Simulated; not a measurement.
# How long does CCSD(T) take for CH2AlSi?

CH2AlSi (SMILES [Al][CH]=[SiH]) has 5 atoms, and is taken here as neutral and with spin multiplicity 2. A run at the CCSD(T)/def2-TZVP level (117 basis functions) finished in 51 s, on 1 thread of an Arm Neoverse V1. Every run below took under a minute.

Neighbour distances: Si–C 1.79 Å, Al–C 1.93 Å, Si–H 1.49 Å, C–H 1.10 Å. Single points, computed with an electronic-structure code. Settings: unrestricted. Each run used 1 thread of an Arm Neoverse V1.
- r²SCAN-D4 (def2-SVP, 60 functions; no search from other starts): 3.3 s; energy −570.83587 hartree
- HF (STO-3G, 25 functions): 0.68 s; energy −563.00968 hartree

No ratio is drawn from the two times, since the runs differ in settings. ⟨S²⟩ of the unrestricted determinant reaches 1.46, against 0.75 for a pure spin state.

Another geometry was used too. Neighbour distances: Si–C 1.74 Å, Al–C 1.96 Å, Si–H 1.53 Å, C–H 1.10 Å. Single point, computed with an electronic-structure code. Settings: def2-TZVP (117 functions); unrestricted. CCSD(T) (11 frozen orbitals) took 51 s on 1 thread of an Arm Neoverse V1. Result: energy −570.16455 hartree, correlation energy −0.36512 hartree.

⟨S²⟩ of the unrestricted determinant reaches 1.21, against 0.75 for a pure spin state. The T1 diagnostic reaches 0.083, so coupled cluster is less dependable here than usual.

The CCSD(T)/def2-TZVP run was launched with `dft run input.yaml --threads 1 --pin off --max-ram 2610MiB --events-out events.jsonl --progress --plain --runs-dir runs`.

Each time is the wall time of a single run on a shared host, where other jobs can slow it. The program was a development build of December 2026, and later builds may differ in speed. Unless noted, its times include a search for a lower state from other starts. The results hold for the settings shown, and need not be converged.
